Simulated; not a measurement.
# CH5BF2O at 12 levels of theory: results, times and hardware

CH5BF2O has 10 atoms, and is taken here as neutral and with spin multiplicity 1. A run at the CCSD(T)/def2-TZVPP level (225 basis functions) finished in 2.0 min, on 4 threads of an Arm Neoverse V1.

Neighbour distances include: B–F 1.34 to 1.36 Å, B–O 1.55 Å, B–C 1.79 Å, O–H 0.96 Å. No bond of normal length joins CH4BF2O and H, which come within 1.23 Å. The geometry comes from a search for a transition state. Single points, computed with an electronic-structure code. Each run used 4 threads of an Arm Neoverse V1.

| Method | Basis | Energy (hartree) | Correlation energy (hartree) | HOMO–LUMO gap (eV) | Wall time | Notes |
| --- | --- | --- | --- | --- | --- | --- |
| LDA | def2-TZVPP (225 functions) | −338.65665 | – | – | 0.95 s |  |
| PBE-D4 | def2-TZVPP (225 functions) | −340.75782 | – | – | 1.6 s |  |
| B97M-V | def2-TZVPP (225 functions) | −341.03300 | – | – | 7.0 s |  |
| r²SCAN-D4 | def2-TZVPP (225 functions) | −340.96367 | – | – | 3.2 s |  |
| HF | STO-3G (30 functions) | −334.61165 | – | – | 0.10 s |  |
| B3LYP-D4 | def2-TZVPP (225 functions) | −341.13403 | – | – | 1.9 s |  |
| PBE0-D4 | def2-TZVPP (225 functions) | −340.76770 | – | 9.42 | 2.1 s |  |
| ωB97M-V | def2-TZVPP (225 functions) | −341.00790 | – | – | 6.0 s |  |
| B2PLYP | def2-TZVPP (225 functions) | −340.89895 | – | – | 3.8 s | 5 frozen orbitals |
| MP2 | def2-QZVPP (435 functions) | −340.58713 | −1.14878 | – | 26 s | 5 frozen orbitals |
| RPA@PBE | def2-TZVPP (225 functions) | −340.99921 | −1.63371 | – | 3.9 s | 5 frozen orbitals |
| CCSD(T) | def2-TZVPP (225 functions) | −340.53810 | −1.11496 | – | 2.0 min | 5 frozen orbitals |

With matching settings and hardware, B2PLYP/def2-TZVPP took about 2.5 times as long as PBE-D4/def2-TZVPP, RPA@PBE/def2-TZVPP about 2.5 times and CCSD(T)/def2-TZVPP about 79 times. No ratio to PBE-D4/def2-TZVPP is drawn for MP2/def2-QZVPP, since the runs differ in settings.

The CCSD(T)/def2-TZVPP run was launched with `dft run in.yaml --threads 4 --pin off --events-out ev --progress --plain --max-ram 9574MiB`.

Each time is the wall time of a single run on a shared host, where other jobs can slow it. The program was a development build of December 2026, and later builds may differ in speed. Unless noted, its times include a search for a lower state from other starts. The results hold for the settings shown, and need not be converged.
